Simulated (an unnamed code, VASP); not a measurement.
# ZnGeAs2: PBEsol and r²SCAN

The system is a crystal of composition ZnGeAs2. A relaxation of cell and atoms at the r²SCAN+rVV10 level (8 atoms, 6×4×4 k mesh) finished in 1.7 h in VASP, with 1 MPI rank on an Intel Xeon.

Starting cell: 8 atoms, space group Pmc2_1, edges of 3.970, 6.880 and 6.548 Å, angles of 90°, 22.36 Å³ per atom. Relaxation of cell and atoms, run with VASP 6.6.1. Settings: plane waves to 550 eV with PAW (As, Ge_d, Zn); a 6×4×4 k mesh; no spin polarisation. r²SCAN+rVV10 took 1.7 h with 1 MPI rank on an Intel Xeon. Result: relaxed volume 22.34 Å³/atom, gap 0.02 eV.

The time of r²SCAN+rVV10 includes a first relaxation with PBE, which took 26 min.

Starting cell: 8 atoms, space group P1, edges of 3.927, 6.796 and 6.519 Å, angles of 90.7°, 89.8° and 87.3°, 21.72 Å³ per atom. Relaxation of cell and atoms, run with the unnamed code. Further output: fields on a grid. Settings: plane waves to 420 eV with PAW; a 4×4×4 k mesh; no spin polarisation; PBEsol. Result: relaxed volume 22.41 Å³/atom, gap 0.08 eV.

Each step of the r²SCAN+rVV10 run was launched with `mpirun -np 1 vasp_std > vasp.out`.

Times are wall-clock times, each measured once on a shared host, where other jobs can slow it. Gaps are read on the k mesh, which can miss the band edges. Results belong to these settings; their convergence is not shown here.
